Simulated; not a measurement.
How long does HSE06 take for Ga32SiAs31?

The system is a supercell of composition Ga32SiAs31 with a charge of −1 per cell. A run at the HSE06 level (64 atoms, 1×1×1 shifted k mesh) needed 40 s, on one NVIDIA GB200 GPU and 8 threads of an Arm Neoverse V2. Every run below took under a minute.

Cell: 64 atoms, edges of 11.320 Å, angles of 90°, 22.67 Å³ per atom. Single points with forces, populations and analysis of states, computed with an electronic-structure code. Settings: a 1×1×1 shifted k mesh; no spin polarisation; symmetry off. Each one ran with one NVIDIA GB200 GPU and 8 threads of an Arm Neoverse V2.

Method  Basis        Gap (eV)  Largest force (eV/Å)  Wall time
r²SCAN  PAW, 500 eV  1.67      0.032                 5.2 s
HSE06   PAW, 420 eV  –         0.039                 40 s

No cost ratio is given, since the runs differ in settings. At one k point in this cell, the results of HSE06 may be off.

The HSE06 run was launched with:
    dft run in.yaml --threads 8 --pin off --max-ram 118750MiB --runs-dir r --events-out ev --progress --plain --backend cuda --devices 0, --max-vram 170GiB

Times are wall-clock times, each measured once on a shared host, where other jobs can slow it. Other jobs may have used the GPU too. The program was a development build of December 2026, and later builds may differ in speed. Gaps lie between the cell's highest filled and lowest empty level on the k mesh. Results belong to these settings; their convergence is not shown here.
